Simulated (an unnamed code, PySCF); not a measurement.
# How long does PBE0 take for C4H11BN2?

C4H11BN2 (SMILES NBNC1CCC1) has 18 atoms, and is taken here as neutral and with spin multiplicity 1. An NMR calculation at the PBE0/cc-pVDZ level (153 basis functions) took 16 s in PySCF, on 1 thread of an Intel Xeon Platinum 8488C (Sapphire Rapids).

Neighbour distances include: C–N 1.43 Å, C–C 1.54 to 1.55 Å, B–N 1.40 to 1.41 Å, N–H 1.00 to 1.01 Å. Single points, computed with the unnamed code. Each run used 4 threads of an Arm Neoverse V1.
- r²SCAN-D4 (def2-SVP, 153 functions; no search from other starts): energy −293.05839 hartree
- HF (STO-3G, 46 functions): energy −287.96544 hartree

Another geometry was used too. Neighbour distances include: C–N 1.43 Å, B–N 1.40 Å, C–C 1.54 to 1.55 Å, N–H 1.00 to 1.01 Å. NMR calculation, run with PySCF 2.14.0 (with in-house routines). Settings: cc-pVDZ (153 functions); density fitting. PBE0 took 16 s on 1 thread of an Intel Xeon Platinum 8488C (Sapphire Rapids). Result: mean C shielding 164.6 ppm, mean H shielding 29.50 ppm, HOMO–LUMO gap 8.05 eV.

The r²SCAN-D4/def2-SVP run was launched with `dft run input.yaml --threads 4 --pin off --max-ram 7830MiB --events-out events.jsonl --progress --plain --runs-dir runs`.

Times are wall-clock times, each measured once on a host shared with other jobs, which makes it rough. Results belong to these settings; their convergence is not shown here.
